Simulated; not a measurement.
# What PBE and r²SCAN cost for K2ZrO3

The system is a crystal of composition K2ZrO3. A run at the r²SCAN level (12 atoms, 4×4×4 k mesh) finished in 29 s, on 1 thread of an Intel Xeon 6975P-C (Granite Rapids). Every run below took under a minute.

Starting cell: 12 atoms, space group Cmc2_1, edges of 6.675, 6.675 and 5.770 Å, angles of 90°, 90° and 59.9°, 18.53 Å³ per atom. Relaxation of cell and atoms, run with an electronic-structure code. Settings: plane waves to 420 eV with PAW; a 2×2×2 k mesh; no spin polarisation. PBE took 27 s on 1 thread of an Intel Xeon 6975P-C (Granite Rapids). Result: relaxed volume 21.71 Å³/atom, gap 3.34 eV.

Another cell: 12 atoms, space group Cmc2_1, edges of 7.092, 7.092 and 5.921 Å, angles of 90°, 90° and 61.1°, 21.72 Å³ per atom. Single point with forces and stress, computed with an electronic-structure code. Settings: plane waves to 500 eV with PAW; a 4×4×4 k mesh; no spin polarisation. r²SCAN took 29 s on 1 thread of an Intel Xeon 6975P-C (Granite Rapids). Result: gap 3.72 eV, pressure −1.5 GPa, largest force 0.166 eV/Å.

The r²SCAN run was launched with `dft run input.yaml --threads 1 --pin off --max-ram 2560MiB --backend cpu --events-out ev --progress --plain --runs-dir out`.

Each time is the wall time of a single run on a host shared with other jobs, which makes it rough. The program was a development build of December 2026, and later builds may differ in speed. Gaps are read on the k mesh, which can miss the band edges. Results belong to these settings; their convergence is not shown here.
